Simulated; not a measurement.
Mg3Al: results and run times by method

Mg3Al has 4 atoms, and is taken here as neutral and with spin multiplicity 2. A run at the CCSD(T)/def2-TZVPP level (138 basis functions) finished in 92 s, on 4 threads of an Arm Neoverse V1, building on an earlier run. Every run below took under five minutes.

Neighbour distances: Mg–Al 2.78 Å, Mg–Mg 3.02 Å. Single points, computed with an electronic-structure code. Settings: unrestricted; no search from other starts; started from an earlier run. Each run used 4 threads of an Arm Neoverse V1.

Method     Basis                       Energy (hartree)  Correlation energy (hartree)  Dipole (D)  Wall time  Notes
PBE-D4     def2-TZVP (133 functions)   −842.15654        –                             –           2.2 s
r²SCAN-D4  def2-TZVP (133 functions)   −842.53641        –                             1.67        6.5 s      also forces
BHLYP-D4   def2-TZVP (133 functions)   −842.63656        –                             –           4.5 s
LC-ωPBE    def2-TZVP (133 functions)   −842.29021        –                             –           7.0 s
PBE0-D4    def2-TZVP (133 functions)   −842.22421        –                             –           3.5 s
PBE-QIDH   def2-TZVP (133 functions)   −842.01229        –                             –           5.5 s      8 frozen orbitals
MP2        def2-TZVP (133 functions)   −841.34313        −0.63411                      –           2.1 s      8 frozen orbitals
RPA@PBE    def2-TZVP (133 functions)   −841.72749        −1.05565                      –           3.3 s      8 frozen orbitals
CCSD(T)    def2-TZVPP (138 functions)  −841.42098        −0.71188                      –           92 s       8 frozen orbitals

No ratio to PBE-D4/def2-TZVP is drawn for the higher levels, because of different settings or a start from an earlier run. ⟨S²⟩ of the unrestricted determinant reaches 1.64, against 0.75 for a pure spin state. The T1 diagnostic reaches 0.058, so coupled cluster is less dependable here than usual.

The CCSD(T)/def2-TZVPP run was launched with:
    dft run in.yaml --threads 4 --pin off --events-out ev --progress --plain --max-ram 3916MiB

Each time is the wall time of a single run on a shared host, where other jobs can slow it. The program was a development build of December 2026, and later builds may differ in speed. Results belong to these settings; their convergence is not shown here.
